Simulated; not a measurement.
# YSi11O23: results and run times by method

The system is a supercell of composition YSi11O23. A run at the HSE06 level (35 atoms, 1×1×1 shifted k mesh) finished in 29 s, on 8 threads of an Intel Xeon 6975P-C (Granite Rapids), building on an earlier run. Every run below took under a minute.

Cell: 35 atoms, edges of 7.454, 7.454 and 10.042 Å, angles of 70.3°, 70.3° and 71.4°, 13.75 Å³ per atom. Single points with forces, run with an electronic-structure code. Settings: a 1×1×1 shifted k mesh; spin-polarised; total moment held. Hardware for each run: 8 threads of an Intel Xeon 6975P-C (Granite Rapids).

| Method | Basis | Gap (eV) | Largest force (eV/Å) | Net moment (μB) | Wall time | Notes |
| --- | --- | --- | --- | --- | --- | --- |
| PBE | PAW (an earlier set), 550 eV | 1.71 | 0.031 | 1.00 | 4.0 s |  |
| r²SCAN | PAW (an earlier set), 500 eV | 2.49 | 0.508 | 1.00 | 8.5 s |  |
| HSE06 | PAW (an earlier set), 420 eV | 3.12 | 0.568 | 1.00 | 29 s | started from an earlier run; also populations, field gradients and analysis of states |

No ratio to PBE is drawn for r²SCAN or HSE06, since the runs differ in settings.

The HSE06 run was launched with `dft run input.yaml --threads 8 --pin off --max-ram 18841MiB --backend cpu --events-out ev --progress --plain --runs-dir out`.

Each time is the wall time of a single run on a host shared with other jobs, which makes it rough. The program was a development build of December 2026, and later builds may differ in speed. With spin, its times can include a search for a lower state. Gaps lie between the cell's highest filled and lowest empty level on the k mesh. The 1×1×1 mesh is coarse, and a denser one would cost more. The results hold for the settings shown, and need not be converged.
